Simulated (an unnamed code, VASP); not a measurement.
# How long does r²SCAN take for Mo3Se2S4?

The system is a crystal of composition Mo3Se2S4. A relaxation of cell and atoms at the r²SCAN+rVV10 level (9 atoms, 12×12×2 k mesh) needed 2.1 min in the unnamed code, on 4 threads of an Intel Xeon Platinum 8488C (Sapphire Rapids).

Starting cell: 9 atoms, space group P-6m2, edges of 3.182, 3.182 and 28.548 Å, angles of 90°, 90° and 120°, 27.81 Å³ per atom. Relaxation of cell and atoms, computed with the unnamed code. Settings: plane waves to 500 eV with PAW; a 12×12×2 k mesh; no spin polarisation. r²SCAN+rVV10 took 2.1 min on 4 threads of an Intel Xeon Platinum 8488C (Sapphire Rapids). Result: relaxed volume 28.22 Å³/atom, gap 0.91 eV.

The cell is the same as at the start above. Single point with forces and stress, run with VASP 6.6.1. Settings: plane waves to 500 eV with PAW (Mo_sv, S, Se); a 9×9×2 k mesh; no spin polarisation; PBEsol. Result: gap 1.01 eV, largest force 0.050 eV/Å.

The r²SCAN+rVV10 run was launched with `dft run input.yaml --threads 4 --pin off --max-ram 4608MiB --backend cpu --events-out ev --progress --plain --runs-dir out`.

Times are wall-clock times, each measured once on a host shared with other jobs, which makes it rough. The times of the unnamed code are those of a development build of December 2026. Gaps are read on the k mesh, which can miss the band edges. The results hold for the settings shown, and need not be converged.
